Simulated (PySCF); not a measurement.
# How long does PBE0 take for C6H6N2?

C6H6N2 (SMILES C=Nc1ccccn1) has 14 atoms, and is taken here as neutral and with spin multiplicity 1. An NMR calculation at the PBE0/pcSseg-1 level (166 basis functions) finished in 15 s in PySCF, on 1 thread of an Arm Neoverse V2. Every run below took under a minute.

Neighbour distances: C–N 1.26 to 1.38 Å, C–C 1.38 to 1.40 Å, C–H 1.08 to 1.09 Å. NMR calculations, run with PySCF 2.14.0 (with in-house routines). Settings: pcSseg-1 (166 functions); density fitting. Each one ran with 1 thread of an Arm Neoverse V2.
- BP86: 21 s; mean C shielding 38.7 ppm, mean H shielding 23.92 ppm, HOMO–LUMO gap 3.45 eV
- PBE0 (also field gradients): 15 s; mean C shielding 40.7 ppm, mean H shielding 23.81 ppm, HOMO–LUMO gap 5.56 eV

No ratio is drawn from the two times, since the runs differ in settings.

Each time is the wall time of a single run on a host shared with other jobs, which makes it rough. Results belong to these settings; their convergence is not shown here.
